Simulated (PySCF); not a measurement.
# What ωB97X-D and PBE0 cost for C6H14GaNO

C6H14GaNO (SMILES CN=[CH][GaH2-][O+]1CCCC1) has 23 atoms, and is taken here as neutral and with spin multiplicity 1. An NMR calculation at the PBE0/pcSseg-1 level (247 basis functions) took 54 s in PySCF, on 1 thread of an Arm Neoverse V2. Every run below took under five minutes.

Neighbour distances include: Ga–O 2.14 Å, Ga–C 1.98 Å, C–O 1.43 Å, C–N 1.27 to 1.44 Å. NMR calculations, computed with PySCF 2.14.0 (with in-house routines). Settings: pcSseg-1 (247 functions); density fitting. Each one ran with 1 thread of an Arm Neoverse V2.

| Method | Mean C shielding (ppm) | Mean H shielding (ppm) | HOMO–LUMO gap (eV) | Wall time | Notes |
| --- | --- | --- | --- | --- | --- |
| PBE0 | 108.2 | 27.52 | 6.32 | 54 s | continuum solvent, methanol |
| ωB97X-D | 109.4 | 27.72 | 9.88 | 68 s |  |

No cost ratio is given, since the runs differ in settings.

Each time is the wall time of a single run on a host shared with other jobs, which makes it rough. Results belong to these settings; their convergence is not shown here.
